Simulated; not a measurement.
# SiPF: results and run times by method

SiPF (SMILES F[Si]#P) has 3 atoms, and is taken here as neutral and with spin multiplicity 3, which need not be its ground state. A run at the PBE0/def2-TZVPD level (126 basis functions) finished in 6.0 s, on 1 thread of an Arm Neoverse V2. Every run below took under ten seconds.

Neighbour distances: Si–P 1.95 Å, Si–F 1.60 Å. Single point, computed with an electronic-structure code. Settings: def2-TZVPD (126 functions); unrestricted. PBE0 took 6.0 s on 1 thread of an Arm Neoverse V2. Result: energy −730.31393 hartree.

Another geometry was used too. Neighbour distances: Si–P 2.00 Å, Si–F 1.59 Å. Single point, computed with an electronic-structure code. Settings: def2-SVP (50 functions); unrestricted; no search from other starts. r²SCAN-D4 took 2.2 s on 1 thread of an Arm Neoverse V2. Result: energy −730.21995 hartree.

The PBE0/def2-TZVPD run was launched with `dft run input.yaml --threads 1 --pin off --max-ram 2610MiB --events-out events.jsonl --progress --plain --runs-dir runs`.

Each time is the wall time of a single run on a shared host, where other jobs can slow it. The program was a development build of December 2026, and later builds may differ in speed. Unless noted, its times include a search for a lower state from other starts. The results hold for the settings shown, and need not be converged.
